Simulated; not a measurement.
# What PBE and CCSD(T) cost for CH4SeSi

CH4SeSi has 7 atoms, and is taken here as neutral and with spin multiplicity 1. A run at the CCSD(T)/def2-TZVPP level (177 basis functions) finished in 31 s, on 2 threads of an Intel Xeon Platinum 8259CL (Cascade Lake).

Neighbour distances include: Si–Se 2.31 Å, C–Se 2.00 Å, Si–C 1.91 Å, Se–H 1.54 Å. Single points, computed with an electronic-structure code. Settings: def2-TZVPP (177 functions). Each run used 2 threads of an Intel Xeon Platinum 8259CL (Cascade Lake).

| Method | Energy (hartree) | Correlation energy (hartree) | HOMO–LUMO gap (eV) | Wall time | Notes |
| --- | --- | --- | --- | --- | --- |
| PBE-D4 | −2730.85178 | – | – | 4.9 s |  |
| r²SCAN-D4 | −2731.33854 | – | – | 5.5 s |  |
| B3LYP-D4 | −2731.46629 | – | – | 5.5 s |  |
| PBE0-D4 | −2730.94965 | – | 2.26 | 4.4 s |  |
| ωB97M-V | −2731.20892 | – | – | 11 s |  |
| CCSD(T) | −2729.42654 | −0.65122 | – | 31 s | 15 frozen orbitals |

At the same numerical settings on the same kind of machine, r²SCAN-D4 took about 1.1 times as long as PBE-D4, ωB97M-V about 2.3 times and CCSD(T) about 6.3 times.

The CCSD(T) run was launched with `dft run in.yaml --threads 2 --pin off --events-out ev --progress --plain --max-ram 4352MiB`.

Times are wall-clock times, each measured once on a host shared with other jobs, which makes it rough. The times of the program are those of a development build of December 2026. Unless noted, its times include a search for a lower state from other starts. Results belong to these settings; their convergence is not shown here.
